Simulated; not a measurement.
# C3H6FIn: results and run times by method

C3H6FIn (SMILES C=[C](C)[InH][F]) has 11 atoms, and is taken here as neutral and with spin multiplicity 1. A run at the r²SCAN-D4/def2-SVP level (112 basis functions) took 6.3 s, on 2 threads of an AMD EPYC (Zen 3).

Neighbour distances include: In–F 1.98 Å, In–C 2.23 Å, C–C 1.32 to 1.49 Å, In–H 1.75 Å. Single points, run with an electronic-structure code. Each one ran with 2 threads of an AMD EPYC (Zen 3).

| Method | Basis | Energy (hartree) | Wall time | Notes |
| --- | --- | --- | --- | --- |
| r²SCAN-D4 | def2-SVP (112 functions) | −407.66841 | 6.3 s | no search from other starts; core potential |
| HF | STO-3G (53 functions) | −5896.57096 | 2.3 s |  |

No ratio is drawn from the two times, since the runs differ in settings.

The r²SCAN-D4/def2-SVP run was launched with `dft run input.yaml --threads 2 --pin off --max-ram 4350MiB --events-out events.jsonl --progress --plain --runs-dir runs`.

Times are wall-clock times, each measured once on a shared host, where other jobs can slow it. The program was a development build of December 2026, and later builds may differ in speed. Unless noted, its times include a search for a lower state from other starts. Results belong to these settings; their convergence is not shown here.
